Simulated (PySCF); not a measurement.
# The cost of calculations on C4H4BeS

C4H4BeS has 10 atoms, and is taken here with a charge of +2 and with spin multiplicity 1. A run at the HSE06/def2-TZVP level (204 basis functions) needed 19 s in PySCF, on 1 thread of an Arm Neoverse V2. Every run below took under a minute.

Neighbour distances include: C–S 1.75 Å, Be–S 2.13 Å, C–C 1.40 to 1.44 Å, Be–C 1.91 to 1.93 Å. Single points, run with PySCF 2.14.0 (with in-house routines). Settings: def2-TZVP (204 functions); density fitting. Hardware for each run: 1 thread of an Arm Neoverse V2.
- BLYP-D3(BJ): 16 s; energy −567.03268 hartree, HOMO–LUMO gap 4.35 eV
- HSE06: 19 s; energy −566.77190 hartree, HOMO–LUMO gap 5.83 eV
- PBE0-D3(BJ): 8.4 s; energy −566.74978 hartree, HOMO–LUMO gap 6.62 eV

At the same numerical settings on the same kind of machine, PBE0-D3(BJ) took about 0.51 times as long as BLYP-D3(BJ). A ratio under one can come from fewer iterations or a quieter host.

Each time is the wall time of a single run on a host shared with other jobs, which makes it rough. The results hold for the settings shown, and need not be converged.
